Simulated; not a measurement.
Timings for ScSi15C16H: PBE, HSE06 and more

The system is a supercell of composition ScSi15C16H. A run at the HSE06 level (33 atoms, 1×1×1 shifted k mesh) finished in 14 s, on 8 threads of an Intel Xeon Platinum 8259CL (Cascade Lake), building on an earlier run. Every run below took under a minute.

Cell: 33 atoms, edges of 6.188, 6.188 and 10.129 Å, angles of 90°, 90° and 120°, 10.18 Å³ per atom. Single points with forces, computed with an electronic-structure code. Settings: a 1×1×1 shifted k mesh; no spin polarisation. Hardware for each run: 8 threads of an Intel Xeon Platinum 8259CL (Cascade Lake).

Method  Basis                         Gap (eV)  Largest force (eV/Å)  Wall time  Notes
PBE     PAW (an earlier set), 550 eV  3.03      0.030                 3.0 s
r²SCAN  PAW (an earlier set), 500 eV  3.44      0.447                 4.3 s
HSE06   PAW (an earlier set), 420 eV  –         0.239                 14 s       started from an earlier run; also populations and analysis of states

No ratio to PBE is drawn for r²SCAN or HSE06, since the runs differ in settings. At one k point in this cell, the results of HSE06 may be off.

The HSE06 run was launched with:
    dft run input.yaml --threads 8 --pin off --max-ram 19783MiB --backend cpu --events-out ev --progress --plain --runs-dir out

Each time is the wall time of a single run on a host shared with other jobs, which makes it rough. The program was a development build of December 2026, and later builds may differ in speed. Gaps lie between the cell's highest filled and lowest empty level on the k mesh. The 1×1×1 mesh is coarse, and a denser one would cost more. Results belong to these settings; their convergence is not shown here.
